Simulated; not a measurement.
Timings for Cr3O4: PBE, PBE-QIDH and more

Cr3O4 has 7 atoms, and is taken here with a charge of +1 and with spin multiplicity 2. A run at the PBE-QIDH/def2-TZVP level (259 basis functions) needed 3.8 min, on 4 threads of an Arm Neoverse V1, building on an earlier run. Every run below took under five minutes.

Neighbour distances: Cr–Cr 2.79 to 2.90 Å, Cr–O 1.70 to 1.80 Å, O–O 1.42 Å. Single points, run with an electronic-structure code. Settings: def2-TZVP (259 functions); unrestricted; no search from other starts; started from an earlier run. Each one ran with 4 threads of an Arm Neoverse V1.

Method     Energy (hartree)  Wall time  Notes
PBE-D4     −3433.31004       58 s       also forces
r²SCAN-D4  −3434.05522       96 s
PBE-QIDH   −3432.69987       3.8 min    19 frozen orbitals

No ratio to PBE-D4 is drawn for r²SCAN-D4 or PBE-QIDH, since the runs differ in settings. ⟨S²⟩ of the unrestricted determinant reaches 5.63, against 0.75 for a pure spin state.

The PBE-QIDH run was launched with:
    dft run in.yaml --threads 4 --pin off --events-out ev --progress --plain --max-ram 4787MiB

Times are wall-clock times, each measured once on a host shared with other jobs, which makes it rough. The times of the program are those of a development build of December 2026. Results belong to these settings; their convergence is not shown here.
